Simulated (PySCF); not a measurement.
Timings for NdOCl2: PBE, ωB97X and more

NdOCl2 has 4 atoms, and is taken here with a charge of −1 and with spin multiplicity 1. A run at the ωB97X level (83 basis functions) took 4.4 s in PySCF, on 2 threads of an Arm Neoverse V1, building on an earlier run. Every run below took under ten seconds.

Neighbour distances: Nd–Cl 2.71 Å, Nd–O 1.92 Å. Single points with forces, run with PySCF 2.14.0. Settings: Nd lcecp-1-SVP with ECP49, O def2-SVP, Cl def2-SVP (83 functions); density fitting; 3 f electrons in the core, outside the multiplicity; started from an earlier run. Each one ran with 2 threads of an Arm Neoverse V1.

Method  Energy (hartree)  HOMO–LUMO gap (eV)  Wall time
BP86    −1029.63759       2.84                3.5 s
PBE     −1029.04466       2.72                3.5 s
M06-L   −1029.47897       3.80                4.6 s
ωB97X   −1029.45670       8.61                4.4 s

No ratio to PBE is drawn for M06-L or ωB97X, because of a start from an earlier run.

The ωB97X run was launched with:
    OMP_NUM_THREADS=2 python run.py

Times are wall-clock times, each measured once on a host shared with other jobs, which makes it rough. Results belong to these settings; their convergence is not shown here.
